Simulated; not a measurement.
# How long does r²SCAN take for Cs4Hg?

The system is a crystal of composition Cs4Hg. A run at the r²SCAN level (5 atoms, 6×6×6 k mesh) needed 99 s, on 1 thread of an Arm Neoverse V1.

Starting cell: 5 atoms, space group I4/mmm, edges of 8.163 Å, angles of 133.1°, 133.1° and 68.5°, 56.95 Å³ per atom. Relaxation of cell and atoms, computed with an electronic-structure code. Settings: plane waves to 420 eV with PAW; a 4×4×4 k mesh; no spin polarisation. PBE took 74 s on 1 thread of an Arm Neoverse V1. Result: relaxed volume 86.80 Å³/atom, no gap.

Another cell: 5 atoms, space group I4/mmm, edges of 9.416 Å, angles of 131.5°, 131.5° and 71.1°, 91.79 Å³ per atom. Single point with forces and stress, computed with an electronic-structure code. Settings: plane waves to 500 eV with PAW; a 6×6×6 k mesh; no spin polarisation. r²SCAN took 99 s on 1 thread of an Arm Neoverse V1. Result: no gap, pressure 0.0 GPa, largest force 0.032 eV/Å.

The r²SCAN run was launched with `dft run input.yaml --threads 1 --pin off --max-ram 2560MiB --backend cpu --events-out ev --progress --plain --runs-dir out`.

Each time is the wall time of a single run on a shared host, where other jobs can slow it. The times of the program are those of a development build of December 2026. Results belong to these settings; their convergence is not shown here.
